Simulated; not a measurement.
# The cost of calculations on PN2H

PN2H (SMILES N#[N+][PH-]) has 4 atoms, and is taken here as neutral and with spin multiplicity 3, which need not be its ground state. A run at the PBE0/def2-TZVPD level (126 basis functions) took 3.6 s, on 1 thread of an Intel Xeon 6975P-C (Granite Rapids). Every run below took under ten seconds.

Neighbour distances: P–N 1.70 Å, N–N 1.13 Å, P–H 1.43 Å. Single point, computed with an electronic-structure code. Settings: def2-TZVPD (126 functions); unrestricted. PBE0 took 3.6 s on 1 thread of an Intel Xeon 6975P-C (Granite Rapids). Result: energy −451.12876 hartree.

Another geometry was used too. Neighbour distances: P–N 1.58 Å, N–N 1.13 Å, P–H 1.40 Å. Single point, run with an electronic-structure code. Settings: def2-SVP (51 functions); unrestricted; no search from other starts. r²SCAN-D4 took 0.87 s on 1 thread of an Intel Xeon 6975P-C (Granite Rapids). Result: energy −451.04008 hartree.

The PBE0/def2-TZVPD run was launched with `dft run input.yaml --threads 1 --pin off --max-ram 2610MiB --events-out events.jsonl --progress --plain --runs-dir runs`.

Times are wall-clock times, each measured once on a shared host, where other jobs can slow it. The times of the program are those of a development build of December 2026. Unless noted, its times include a search for a lower state from other starts. The results hold for the settings shown, and need not be converged.
